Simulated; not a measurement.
# Ca8ZrTi7O24 at 2 levels of theory: results, times and hardware

The system is a supercell of composition Ca8ZrTi7O24. A run at the HSE06 level (40 atoms, 1×1×1 shifted k mesh) finished in 36 s, on 8 threads of an Intel Xeon 6975P-C (Granite Rapids). Every run below took under a minute.

Cell: 40 atoms, edges of 7.683 Å, angles of 90°, 11.34 Å³ per atom. Single points with forces, populations and analysis of states, run with an electronic-structure code. Settings: a 1×1×1 shifted k mesh; no spin polarisation; symmetry off. Hardware for each run: 8 threads of an Intel Xeon 6975P-C (Granite Rapids).

| Method | Basis | Gap (eV) | Largest force (eV/Å) | Wall time | Notes |
| --- | --- | --- | --- | --- | --- |
| r²SCAN | PAW, 500 eV | 3.48 | 0.065 | 6.7 s |  |
| HSE06 | PAW, 420 eV | 4.71 | 0.185 | 36 s | also fields on a grid |

No ratio is drawn from the two times, since the runs differ in settings.

The HSE06 run was launched with `dft run in.yaml --threads 8 --pin off --max-ram 13300MiB --runs-dir r --events-out ev --progress --plain`.

Times are wall-clock times, each measured once on a shared host, where other jobs can slow it. The times of the program are those of a development build of December 2026. Gaps lie between the cell's highest filled and lowest empty level on the k mesh. The 1×1×1 mesh is coarse, and a denser one would cost more. The results hold for the settings shown, and need not be converged.
